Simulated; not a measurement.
What PBE and CCSD(T) cost for C4H9F4OTa

C4H9F4OTa has 19 atoms, and is taken here as neutral and with spin multiplicity 1. A run at the CCSD(T)/def2-TZVPP level finished in 70 s, on one NVIDIA H100 GPU and 4 threads of an AMD EPYC 7R13 (Zen 3). Every run below took under five minutes.

Neighbour distances: Ta–F 1.90 to 1.95 Å, Ta–O 1.77 Å, C–C 1.43 to 1.47 Å, C–H 1.10 to 1.16 Å. No bond of normal length joins TaOF4 and C4H9, which come within 1.73 Å. The geometry comes from a search for a transition state. Single points, run with an electronic-structure code. Settings: def2-TZVPP; core potential. Hardware for each run: one NVIDIA H100 GPU and 4 threads of an AMD EPYC 7R13 (Zen 3).

Method     Energy (hartree)  Dipole (D)  Wall time  Notes
PBE-D4     −689.42304        10.26       3.2 s      also forces
r²SCAN-D4  −689.79626        10.56       3.6 s      also forces
B3LYP-D4   −690.09871        10.70       3.6 s      also forces
PBE0-D4    −689.38118        10.75       3.0 s      also forces
ωB97M-V    −689.75247        10.80       4.1 s      also forces
PBE-QIDH   −689.18990        –           4.6 s
MP2        −688.59925        –           3.0 s
CCSD(T)    −688.70175        –           70 s

No ratio to PBE-D4 is drawn for the higher levels, because of different settings or a GPU on a shared host.

Times are wall-clock times, each measured once on a host shared with other jobs, which makes it rough. Other jobs may have used the GPU too. The times of the program are those of a development build of December 2026. Unless noted, its times include a search for a lower state from other starts. Results belong to these settings; their convergence is not shown here.
